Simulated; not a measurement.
# Timings for PbSe2: PBE, RPA@PBE and more

PbSe2 has 3 atoms, and is taken here as neutral and with spin multiplicity 3, which need not be its ground state. A run at the RPA@PBE/def2-TZVP level (146 basis functions) took 3.3 s, on 4 threads of an AMD EPYC 7B13 (Zen 3), building on an earlier run. Every run below took under a minute.

Neighbour distances: Pb–Se 2.82 Å, Se–Se 2.27 Å. Single points, run with an electronic-structure code. Settings: def2-TZVP (146 functions); unrestricted; no search from other starts; core potential; started from an earlier run. Each one ran with 4 threads of an AMD EPYC 7B13 (Zen 3).

| Method | Energy (hartree) | Correlation energy (hartree) | Wall time | Notes |
| --- | --- | --- | --- | --- |
| PBE-D4 | −4995.35746 | – | 1.7 s |  |
| revPBE-D4 | −4995.73049 | – | 1.8 s |  |
| r²SCAN-D4 | −4996.10528 | – | 4.2 s |  |
| BHLYP-D4 | −4995.89254 | – | 4.1 s |  |
| PBE0-D4 | −4995.47171 | – | 3.9 s |  |
| ωB97M-V | −4995.68778 | – | 13 s |  |
| B2PLYP | −4995.05029 | – | 4.9 s | 22 frozen orbitals |
| MP2 | −4992.48481 | −0.90218 | 4.2 s | 22 frozen orbitals |
| RPA@PBE | −4992.77177 | −1.24495 | 3.3 s | 22 frozen orbitals |

No ratio to PBE-D4 is drawn for the higher levels, because of a start from an earlier run.

The RPA@PBE run was launched with `dft run in.yaml --threads 4 --pin off --events-out ev --progress --plain --max-ram 3916MiB`.

Times are wall-clock times, each measured once on a shared host, where other jobs can slow it. The times of the program are those of a development build of December 2026. The results hold for the settings shown, and need not be converged.
